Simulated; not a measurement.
# Si2HOClF at 2 levels of theory: results, times and hardware

Si2HOClF (SMILES O[Si](Cl)=[Si+]F) has 6 atoms, and is taken here with a charge of +1 and with spin multiplicity 1. A run at the r²SCAN-D4/def2-SVP level (87 basis functions) needed 5.4 s, on 1 thread of an AMD EPYC (Zen 3). Every run below took under ten seconds.

Neighbour distances include: Si–Cl 1.98 Å, Si–Si 2.32 Å, Si–F 1.61 Å, Si–O 1.59 Å. Single points, computed with an electronic-structure code. Hardware for each run: 1 thread of an AMD EPYC (Zen 3).

| Method | Basis | Energy (hartree) | HOMO–LUMO gap (eV) | Wall time | Notes |
| --- | --- | --- | --- | --- | --- |
| r²SCAN-D4 | def2-SVP (87 functions) | −1214.01889 | 2.30 | 5.4 s | no search from other starts |
| HF | STO-3G (38 functions) | −1198.10955 | – | 0.92 s |  |

No cost ratio is given, since the runs differ in settings.

The r²SCAN-D4/def2-SVP run was launched with `dft run input.yaml --threads 1 --pin off --max-ram 2610MiB --events-out events.jsonl --progress --plain --runs-dir runs`.

Times are wall-clock times, each measured once on a host shared with other jobs, which makes it rough. The times of the program are those of a development build of December 2026. Unless noted, its times include a search for a lower state from other starts. Results belong to these settings; their convergence is not shown here.
